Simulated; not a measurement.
# C3H8GaN at 2 levels of theory: results, times and hardware

C3H8GaN (SMILES CC=C[NH][GaH2]) has 13 atoms, and is taken here as neutral and with spin multiplicity 3, which need not be its ground state. A run at the ωB97M-V/aug-cc-pVTZ level (427 basis functions) took 48 s, on 4 threads of an Intel Xeon 6975P-C (Granite Rapids). Every run below took under a minute.

Neighbour distances include: Ga–N 1.84 Å, C–N 1.38 Å, C–C 1.34 to 1.49 Å, Ga–H 1.55 to 1.56 Å. Single points with forces, computed with an electronic-structure code. Settings: unrestricted. Hardware for each run: 4 threads of an Intel Xeon 6975P-C (Granite Rapids).

| Method | Basis | Energy (hartree) | Dipole (D) | Wall time | Notes |
| --- | --- | --- | --- | --- | --- |
| B3LYP | ANO-RCC-VTZP (275 functions) | −2117.84554 | 4.89 | 17 s |  |
| ωB97M-V | aug-cc-pVTZ (427 functions) | −2098.48811 | 6.56 | 48 s | density fitting |

No cost ratio is given, since the runs differ in settings.

The ωB97M-V/aug-cc-pVTZ run was launched with `dft run in.yaml --threads 4 --pin off --events-out ev --progress --plain --max-ram 10444MiB`.

Times are wall-clock times, each measured once on a shared host, where other jobs can slow it. The program was a development build of December 2026, and later builds may differ in speed. Unless noted, its times include a search for a lower state from other starts. The results hold for the settings shown, and need not be converged.
